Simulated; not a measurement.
# What PBE and CCSD(T) cost for C2H4B

C2H4B has 7 atoms, and is taken here with a charge of +1 and with spin multiplicity 1. A run at the CCSD(T)/def2-TZVPP level (149 basis functions) finished in 10 s, on 2 threads of an Arm Neoverse V1.

Neighbour distances: C–C 1.24 Å, B–C 1.63 Å, C–H 1.08 Å, B–H 1.19 Å. Single points, computed with an electronic-structure code. Settings: def2-TZVPP (149 functions). Each one ran with 2 threads of an Arm Neoverse V1.
- PBE-D4: 1.1 s; energy −102.95933 hartree
- r²SCAN-D4: 2.2 s; energy −103.04095 hartree
- B3LYP-D4: 1.4 s; energy −103.12017 hartree
- PBE0-D4: 1.4 s; energy −102.97229 hartree, HOMO–LUMO gap 9.65 eV
- ωB97M-V: 4.6 s; energy −103.05339 hartree
- CCSD(T) (3 frozen orbitals): 10 s; energy −102.85635 hartree, correlation energy −0.44506 hartree

With matching settings and hardware, r²SCAN-D4 took about 1.9 times as long as PBE-D4, ωB97M-V about 4.0 times and CCSD(T) about 8.7 times.

The CCSD(T) run was launched with `dft run in.yaml --threads 2 --pin off --events-out ev --progress --plain --max-ram 4352MiB`.

Each time is the wall time of a single run on a shared host, where other jobs can slow it. The program was a development build of December 2026, and later builds may differ in speed. Unless noted, its times include a search for a lower state from other starts. Results belong to these settings; their convergence is not shown here.
